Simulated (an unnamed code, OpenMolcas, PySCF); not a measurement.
# How long does CCSD(T) take for C2H3FO?

C2H3FO (SMILES FC1CO1) has 7 atoms, and is taken here as neutral and with spin multiplicity 1. A run at the CCSD(T)/def2-SVPD level (110 basis functions) needed 50 s in the unnamed code, on 1 thread of an Arm Neoverse V1. Every run below took under a minute.

Neighbour distances: C–F 1.35 Å, C–O 1.37 to 1.44 Å, C–C 1.45 Å, C–H 1.09 Å. Single points, run with the unnamed code. Settings: def2-SVPD (110 functions). Each one ran with 1 thread of an Arm Neoverse V1.

| Method | Energy (hartree) | Correlation energy (hartree) | HOMO–LUMO gap (eV) | Wall time | Notes |
| --- | --- | --- | --- | --- | --- |
| PBE | −252.59285 | – | 7.39 | 7.2 s |  |
| SVWN5 | −250.98493 | – | 7.50 | 5.4 s |  |
| r²SCAN | −252.73058 | – | 8.51 | 12 s |  |
| HF | −251.54641 | – | 15.47 | 4.5 s |  |
| B3LYP | −252.85969 | – | 9.16 | 7.8 s |  |
| CAM-B3LYP | −252.76978 | – | 11.77 | 9.3 s |  |
| PBE0 | −252.59536 | – | 9.74 | 7.8 s |  |
| MP2 | −252.21005 | −0.66364 | – | 5.4 s | 4 frozen orbitals |
| CCSD(T) | −252.25409 | −0.70767 | – | 50 s | 4 frozen orbitals |

With matching settings and hardware, r²SCAN took about 1.6 times as long as PBE, and PBE0 about 1.1 times. No ratio to PBE is drawn for MP2 or CCSD(T), since the runs differ in settings. MP2 gives 94 % of the correlation energy of CCSD(T).

The geometry is the same as above. Single points, run with PySCF 2.14.0. Each one ran with 1 thread of an Intel Xeon at 2.7 GHz.

| Method | Basis | Energy (hartree) | Correlation energy (hartree) | HOMO–LUMO gap (eV) | Dipole (D) | Notes |
| --- | --- | --- | --- | --- | --- | --- |
| SVWN5 | 6-31G** (71 functions) | −251.13683 | – | 8.04 | 1.95 | also forces |
| HF | def2-SVP (71 functions) | −251.52975 | – | 17.93 | 2.71 | also forces |
| PBE0 | def2-SVP (71 functions) | −252.57521 | – | 10.87 | 2.19 | also forces |
| MP2 | pcJ-1 (138 functions) | −252.56933 | −0.68671 | – | – | 4 frozen orbitals; sfX2C |

The geometry is the same as above. Single points, run with OpenMolcas 26.06. Hardware for each run: 1 thread of an Arm Neoverse V1.

| Method | Basis | Energy (hartree) | Correlation energy (hartree) | HOMO–LUMO gap (eV) | Dipole (D) | Notes |
| --- | --- | --- | --- | --- | --- | --- |
| SVWN5 | 6-31G** (71 functions) | −251.13683 | – | 8.04 | 1.95 | also forces |
| HF | def2-SVP (71 functions) | −251.52975 | – | 17.93 | 2.71 | also forces |
| PBE0 | def2-SVP (71 functions) | −252.57521 | – | 10.87 | 2.19 | also forces |
| CCSD(T) | ANO-L-VDZ (42 functions) | −252.10318 | −0.43321 | – | – | 4 frozen orbitals; RICD fitting |

The CCSD(T)/def2-SVPD run was launched with `dft run run.yaml --threads 1 --pin off --max-ram 2610MiB --events-out events.jsonl --progress --plain --runs-dir runs`.

Times are wall-clock times, each measured once on a shared host, where other jobs can slow it. The times of the unnamed code are those of a development build of December 2026. Unless noted, its times include a search for a lower state from other starts. Results belong to these settings; their convergence is not shown here.
